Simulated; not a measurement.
# Timings for Zn23SnS24: PBE and r²SCAN

The system is a supercell of composition Zn23SnS24. A run at the r²SCAN level (48 atoms, 3×2×2 k mesh) took 5.1 min, on 4 threads of an Arm Neoverse V1.

Starting cell: 48 atoms, edges of 7.645, 11.468 and 12.520 Å, angles of 90°, 90° and 120°, 19.81 Å³ per atom. Relaxation of the atoms, computed with an electronic-structure code. Further output: populations and field gradients. Settings: plane waves to 420 eV with PAW; a 3×2×2 k mesh; no spin polarisation. PBE took 12 min on 4 threads of an Arm Neoverse V1. Result: gap 1.22 eV.

Cell: 48 atoms, edges of 7.645, 11.468 and 12.520 Å, angles of 90°, 90° and 120°, 19.81 Å³ per atom. Its atoms' positions may differ from those above. Single point with forces, stress, populations and field gradients, computed with an electronic-structure code. Settings: plane waves to 500 eV with PAW; a 3×2×2 k mesh; no spin polarisation. r²SCAN took 5.1 min on 4 threads of an Arm Neoverse V1. Result: gap 1.61 eV, pressure 0.5 GPa, largest force 0.042 eV/Å.

The r²SCAN run was launched with `dft run input.yaml --threads 4 --pin off --max-ram 8192MiB --backend cpu --events-out ev --progress --plain --runs-dir out`.

Times are wall-clock times, each measured once on a shared host, where other jobs can slow it. The times of the program are those of a development build of December 2026. Gaps lie between the cell's highest filled and lowest empty level on the k mesh. Results belong to these settings; their convergence is not shown here.
